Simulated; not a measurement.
# What r²SCAN and CCSD(T) cost for C4H5FOSe

C4H5FOSe (SMILES FC1=C[Se]CCO1) has 12 atoms, and is taken here as neutral and with spin multiplicity 1. A run at the CCSD(T)/def2-SVP level (141 basis functions) finished in 43 s, on 4 threads of an Arm Neoverse V1.

Neighbour distances include: C–Se 1.91 to 1.97 Å, C–F 1.33 Å, C–O 1.34 to 1.43 Å, C–C 1.34 to 1.52 Å. Single points, run with an electronic-structure code. Each one ran with 4 threads of an Arm Neoverse V1.

| Method | Basis | Energy (hartree) | Correlation energy (hartree) | Wall time | Notes |
| --- | --- | --- | --- | --- | --- |
| MP2 | def2-TZVPP (304 functions) | −2730.01786 | −1.39802 | 9.9 s | 15 frozen orbitals |
| CCSD(T) | def2-SVP (141 functions) | −2729.13694 | −1.20505 | 43 s | 15 frozen orbitals |

No cost ratio is given, since the runs differ in settings.

Another geometry was used too. Neighbour distances include: C–Se 1.89 to 1.97 Å, C–F 1.35 Å, C–O 1.34 to 1.41 Å, C–C 1.33 to 1.52 Å. Single point, run with an electronic-structure code. Settings: def2-SVP (141 functions); no search from other starts. r²SCAN-D4 took 2.2 s on 4 threads of an Arm Neoverse V1. Result: energy −2731.30376 hartree.

The CCSD(T)/def2-SVP run was launched with `dft run input.yaml --threads 4 --pin off --max-ram 7830MiB --events-out events.jsonl --progress --plain --runs-dir runs`.

Each time is the wall time of a single run on a host shared with other jobs, which makes it rough. The program was a development build of December 2026, and later builds may differ in speed. Unless noted, its times include a search for a lower state from other starts. Results belong to these settings; their convergence is not shown here.
